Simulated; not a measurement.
# Timings for SbI3: PBE, CCSD(T) and more

SbI3 has 4 atoms, and is taken here as neutral and with spin multiplicity 1. A run at the CCSD(T)/def2-SVP level (104 basis functions) needed 8.5 s, on 4 threads of an Intel Xeon at 2.6 GHz, building on an earlier run. Every run below took under five minutes.

Neighbour distances: Sb–I 2.77 Å. Single points, run with an electronic-structure code. Settings: no search from other starts; core potential; started from an earlier run. Each run used 4 threads of an Intel Xeon at 2.6 GHz.

| Method | Basis | Energy (hartree) | Correlation energy (hartree) | HOMO–LUMO gap (eV) | Dipole (D) | Wall time | Notes |
| --- | --- | --- | --- | --- | --- | --- | --- |
| PBE-D4 | def2-TZVP (200 functions) | −1133.49188 | – | 2.93 | – | 1.4 s |  |
| revPBE-D4 | def2-TZVP (200 functions) | −1133.70436 | – | 2.96 | – | 1.5 s |  |
| r²SCAN-D4 | def2-TZVP (200 functions) | −1133.96186 | – | 3.29 | 1.58 | 3.4 s | also forces |
| B3LYP-D4 | def2-TZVP (200 functions) | −1133.89531 | – | 4.15 | – | 2.6 s |  |
| HSE06-D4 | def2-TZVP (200 functions) | −1133.56547 | – | 3.82 | – | 2.9 s |  |
| PBE0-D4 | def2-TZVP (200 functions) | −1133.57093 | – | 4.55 | – | 2.8 s |  |
| PBE-QIDH | def2-TZVP (200 functions) | −1132.89844 | – | – | – | 5.5 s | 16 frozen orbitals |
| MP2 | def2-TZVP (200 functions) | −1131.19606 | −1.82364 | – | – | 3.6 s | 16 frozen orbitals |
| RPA@PBE | def2-TZVP (200 functions) | −1131.59618 | −2.27739 | – | – | 4.9 s | 16 frozen orbitals |
| CCSD(T) | def2-SVP (104 functions) | −1129.83340 | −0.50271 | – | – | 8.5 s | 16 frozen orbitals |

No ratio to PBE-D4/def2-TZVP is drawn for the higher levels, because of different settings or a start from an earlier run.

Neighbour distances at the start: Sb–I 2.77 Å. Geometry optimisations, run with an electronic-structure code. Settings: core potential.

| Method | Basis | Energy (hartree) | Dipole (D) | Wall time | Hardware | Notes |
| --- | --- | --- | --- | --- | --- | --- |
| PBE-D4 | def2-SVP (104 functions) | −1133.45135 | 1.68 | 4.2 s | 2 threads, Intel Xeon 6975P-C (Granite Rapids) |  |
| r²SCAN-D4 | def2-TZVPP (200 functions) | −1133.96251 | 1.49 | 35 s | 4 threads, Intel Xeon at 2.5 GHz (Skylake/Cascade Lake) |  |
| HF | def2-SVP (104 functions) | −1129.33117 | 2.09 | 14 s | 2 threads, Intel Xeon 6975P-C (Granite Rapids) |  |
| PBE0-D4 | def2-TZVPP (200 functions) | −1133.57238 | 1.49 | 34 s | 2 threads, Intel Xeon 6975P-C (Granite Rapids) |  |
| B2PLYP | def2-TZVPP (200 functions) | −1132.80407 | – | 2.6 min | 4 threads, Intel Xeon at 2.5 GHz (Skylake/Cascade Lake) | 16 frozen orbitals |

No ratio to PBE-D4/def2-SVP is drawn for r²SCAN-D4/def2-TZVPP, PBE0-D4/def2-TZVPP or B2PLYP/def2-TZVPP, since the runs differ in hardware or settings.

The CCSD(T)/def2-SVP run was launched with `dft run in.yaml --threads 4 --pin off --events-out ev --progress --plain --max-ram 3916MiB`.

Times are wall-clock times, each measured once on a shared host, where other jobs can slow it. The program was a development build of December 2026, and later builds may differ in speed. Unless noted, its times include a search for a lower state from other starts. Results belong to these settings; their convergence is not shown here.
